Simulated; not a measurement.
# What PBE and r²SCAN cost for LiV4O10

The system is a crystal of composition LiV4O10. A run at the r²SCAN level (15 atoms, 10×8×4 k mesh) needed 5.2 min, on 8 threads of an Intel Xeon at 2.5 GHz (Skylake/Cascade Lake). Every run below took under ten minutes.

Cell: 15 atoms, space group Pmm2, edges of 3.591, 4.790 and 11.437 Å, angles of 90°, 13.11 Å³ per atom. Single points with forces, stress, bands on a path and populations, run with an electronic-structure code. Settings: a 10×8×4 k mesh; spin-polarised. Each one ran with 8 threads of an Intel Xeon at 2.5 GHz (Skylake/Cascade Lake).

| Method | Basis | Gap (eV) | Pressure (GPa) | Largest force (eV/Å) | Net moment (μB) | Wall time | Notes |
| --- | --- | --- | --- | --- | --- | --- | --- |
| PBE+U | PAW, 420 eV | 0.39 | 0.9 | 0.192 | 1.00 | 6.7 min | U = 5.2 eV on V |
| r²SCAN | PAW, 500 eV | none | −5.6 | 0.781 | 1.00 | 5.2 min |  |

No ratio is drawn from the two times, since the runs differ in settings.

The r²SCAN run was launched with `dft run input.yaml --threads 8 --pin off --max-ram 20480MiB --backend cpu --events-out ev --progress --plain --runs-dir out`.

Times are wall-clock times, each measured once on a shared host, where other jobs can slow it. The program was a development build of December 2026, and later builds may differ in speed. With spin, its times can include a search for a lower state. Gaps are read on the k mesh, which can miss the band edges. Some runs may not have reached the lowest state. The results hold for the settings shown, and need not be converged.
